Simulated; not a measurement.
# The cost of calculations on C6H2F3OSr

C6H2F3OSr (SMILES Fc1cc([O][Sr])cc(F)c1F) has 13 atoms, and is taken here as neutral and with spin multiplicity 2. A geometry optimisation at the PBE0-D4/def2-TZVP level (355 basis functions) finished in 4.6 min, on 4 threads of an Arm Neoverse N1.

Neighbour distances at the start include: Sr–O 2.17 Å, C–F 1.34 Å, C–O 1.33 Å, C–C 1.40 to 1.42 Å. Geometry optimisations, computed with an electronic-structure code. Settings: unrestricted; core potential.

| Method | Basis | Energy (hartree) | Dipole (D) | Wall time | Hardware |
| --- | --- | --- | --- | --- | --- |
| PBE-D4 | def2-SVP (173 functions) | −634.25155 | 7.27 | 1.8 min | 4 threads, AMD EPYC (Zen 3) |
| HF | def2-SVP (173 functions) | −631.45680 | 8.26 | 7.3 min | 4 threads, AMD EPYC (Zen 3) |
| PBE0-D4 | def2-TZVP (355 functions) | −634.95263 | 7.81 | 4.6 min | 4 threads, Arm Neoverse N1 |

No ratio to PBE-D4/def2-SVP is drawn for PBE0-D4/def2-TZVP, since the runs differ in hardware and settings. ⟨S²⟩ of the unrestricted determinant reaches 0.96, against 0.75 for a pure spin state.

The PBE0-D4/def2-TZVP run was launched with `dft run input.yaml --threads 4 --pin off --max-ram 10240MiB --backend cpu --events-out ev --progress --plain --runs-dir out`.

Times are wall-clock times, each measured once on a host shared with other jobs, which makes it rough. The program was a development build of December 2026, and later builds may differ in speed. Unless noted, its times include a search for a lower state from other starts. Results belong to these settings; their convergence is not shown here.
